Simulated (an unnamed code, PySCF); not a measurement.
Timings for NbNH2SCl2: PBE, CCSD(T) and more

NbNH2SCl2 (SMILES [NH2][Nb](=[S])([Cl])[Cl]) has 7 atoms, and is taken here as neutral and with spin multiplicity 1. A run at the CCSD(T)/def2-SVP level (109 basis functions) needed 1.8 min in the unnamed code, on 1 thread of an Arm Neoverse V1.

Neighbour distances: Nb–Cl 2.29 Å, Nb–S 2.12 Å, Nb–N 1.93 Å, N–H 1.01 Å. Single points, run with the unnamed code. Settings: def2-SVP (109 functions); core potential.

Method   Energy (hartree)  Correlation energy (hartree)  HOMO–LUMO gap (eV)  Dipole (D)  Wall time  Hardware                   Notes
PBE      −1430.72430       –                             3.41                –           17 s       1 thread, Arm Neoverse V1
r²SCAN   −1431.23496       –                             3.74                3.61        42 s       1 thread, Arm Neoverse V2  also forces
HF       −1428.25553       –                             11.31               3.62        11 s       1 thread, Arm Neoverse V2  also forces
PBE0     −1430.78579       –                             5.31                3.55        26 s       1 thread, Arm Neoverse V2  also forces
MP2      −1429.17414       −0.91861                      –                   –           9.9 s      1 thread, Arm Neoverse V1  16 frozen orbitals
CCSD(T)  −1429.21865       −0.96312                      –                   –           1.8 min    1 thread, Arm Neoverse V1  16 frozen orbitals

On like hardware and at like settings, MP2 took about 0.59 times as long as PBE. A ratio under one can come from fewer iterations or a quieter host. No ratio to PBE is drawn for r²SCAN, PBE0 or CCSD(T), since the runs differ in hardware or settings. MP2 gives 95 % of the correlation energy of CCSD(T).

The geometry is the same as above. Single points, run with PySCF 2.14.0. Settings: def2-SVP (109 functions); core potential. Each run used 1 thread of an Arm Neoverse V1.

Method  Energy (hartree)  HOMO–LUMO gap (eV)  Dipole (D)  Notes
B3LYP   −1431.36522       4.89                3.45
B2PLYP  −1430.69355       –                   –           16 frozen orbitals

The CCSD(T) run was launched with:
    dft run run.yaml --threads 1 --pin off --max-ram 2610MiB --events-out events.jsonl --progress --plain --runs-dir runs

Each time is the wall time of a single run on a shared host, where other jobs can slow it. The unnamed code was a development build of December 2026, and later builds may differ in speed. Unless noted, its times include a search for a lower state from other starts. The results hold for the settings shown, and need not be converged.
